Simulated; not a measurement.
# C4H4Cl2Si: results and run times by method

C4H4Cl2Si (SMILES ClC1=CC=C[SiH]1Cl) has 11 atoms, and is taken here as neutral and with spin multiplicity 1. A run at the CCSD(T)/def2-SVP level (130 basis functions) took 27 s, on 2 threads of an Arm Neoverse V1.

Neighbour distances include: Si–Cl 2.08 Å, C–Cl 1.72 Å, Si–C 1.87 to 1.90 Å, C–C 1.36 to 1.48 Å. Single points, computed with an electronic-structure code. Each run used 2 threads of an Arm Neoverse V1.
- MP2 (def2-TZVPP, 306 functions; 19 frozen orbitals): 18 s; energy −1362.95607 hartree, correlation energy −1.11567 hartree
- CCSD(T) (def2-SVP, 130 functions; 19 frozen orbitals): 27 s; energy −1362.21606 hartree, correlation energy −0.96696 hartree

No ratio is drawn from the two times, since the runs differ in settings.

Another geometry was used too. Neighbour distances include: Si–Cl 2.01 Å, C–Cl 1.72 Å, Si–C 1.88 to 1.91 Å, C–C 1.34 to 1.45 Å. Single point, run with an electronic-structure code. Settings: def2-SVP (130 functions); no search from other starts. r²SCAN-D4 took 3.6 s on 2 threads of an Arm Neoverse V1. Result: energy −1364.06975 hartree, HOMO–LUMO gap 3.02 eV.

The CCSD(T)/def2-SVP run was launched with `dft run input.yaml --threads 2 --pin off --max-ram 5220MiB --events-out events.jsonl --progress --plain --runs-dir runs`.

Times are wall-clock times, each measured once on a shared host, where other jobs can slow it. The program was a development build of December 2026, and later builds may differ in speed. Unless noted, its times include a search for a lower state from other starts. Results belong to these settings; their convergence is not shown here.
